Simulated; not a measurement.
# What PBE and r²SCAN cost for Zr3AlN3

The system is a crystal of composition Zr3AlN3. A run at the r²SCAN level (7 atoms, 12×12×4 k mesh) took 38 s, on 1 thread of an Arm Neoverse V2. Every run below took under a minute.

Cell: 7 atoms, space group P-6m2, edges of 3.265, 3.265 and 9.964 Å, angles of 90°, 90° and 120°, 13.14 Å³ per atom. Single points with forces and stress, computed with an electronic-structure code. Settings: no spin polarisation. Each one ran with 1 thread of an Arm Neoverse V2.
- PBE (plane waves to 420 eV with PAW; 6×6×2 mesh): 3.8 s; no gap, pressure 0.0 GPa, largest force 0.025 eV/Å
- r²SCAN (plane waves to 500 eV with PAW; 12×12×4 mesh): 38 s; no gap, pressure −1.5 GPa, largest force 0.062 eV/Å

No ratio is drawn from the two times, since the runs differ in settings.

The r²SCAN run was launched with `dft run input.yaml --threads 1 --pin off --max-ram 2560MiB --backend cpu --events-out ev --progress --plain --runs-dir out`.

Each time is the wall time of a single run on a host shared with other jobs, which makes it rough. The times of the program are those of a development build of December 2026. The results hold for the settings shown, and need not be converged.
